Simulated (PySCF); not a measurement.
# C5H8Se at 2 levels of theory: results, times and hardware

C5H8Se has 14 atoms, and is taken here as neutral and with spin multiplicity 1. A run at the M06-2X/ma-def2-SVP level (166 basis functions) needed 47 s in PySCF, on 1 thread of an Intel Xeon at 2.5 GHz.

Neighbour distances: C–Se 1.91 to 1.93 Å, C–C 1.21 to 1.54 Å, C–H 1.08 to 1.11 Å. Single points, computed with PySCF 2.14.0 (with in-house routines). Settings: ma-def2-SVP (166 functions); density fitting. Each run used 1 thread of an Intel Xeon at 2.5 GHz.
- M06-2X: 47 s; energy −2596.31654 hartree, HOMO–LUMO gap 7.54 eV, dipole 1.48 D
- ωB97X-D3(BJ): 26 s; energy −2596.42851 hartree, HOMO–LUMO gap 9.99 eV, dipole 1.44 D

No ratio is drawn from the two times, since the runs differ in settings.

Each time is the wall time of a single run on a shared host, where other jobs can slow it. The results hold for the settings shown, and need not be converged.
